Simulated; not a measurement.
# GeSi2H5Cl at 3 levels of theory: results, times and hardware

GeSi2H5Cl (SMILES [SiH3][Ge][SiH2]Cl) has 9 atoms, and is taken here as neutral and with spin multiplicity 1. A run at the CCSD(T)/def2-SVP level (111 basis functions) finished in 11 s, on 2 threads of an Arm Neoverse V2.

Neighbour distances: Ge–Si 2.44 to 2.45 Å, Si–Cl 2.09 Å, Si–H 1.49 to 1.50 Å. Single points, computed with an electronic-structure code. Hardware for each run: 2 threads of an Arm Neoverse V2.
- MP2 (def2-TZVPP, 244 functions; 24 frozen orbitals): 9.6 s; energy −3116.36041 hartree, correlation energy −0.66838 hartree
- CCSD(T) (def2-SVP, 111 functions; 24 frozen orbitals): 11 s; energy −3115.67274 hartree, correlation energy −0.61186 hartree

No ratio is drawn from the two times, since the runs differ in settings.

Another geometry was used too. Neighbour distances: Ge–Si 2.41 Å, Si–Cl 2.06 Å, Si–H 1.47 Å. Single point, computed with an electronic-structure code. Settings: def2-SVP (111 functions); no search from other starts. r²SCAN-D4 took 2.6 s on 2 threads of an Arm Neoverse V2. Result: energy −3118.51845 hartree, HOMO–LUMO gap 1.57 eV.

The CCSD(T)/def2-SVP run was launched with `dft run input.yaml --threads 2 --pin off --max-ram 4350MiB --events-out events.jsonl --progress --plain --runs-dir runs`.

Times are wall-clock times, each measured once on a shared host, where other jobs can slow it. The times of the program are those of a development build of December 2026. Unless noted, its times include a search for a lower state from other starts. Results belong to these settings; their convergence is not shown here.
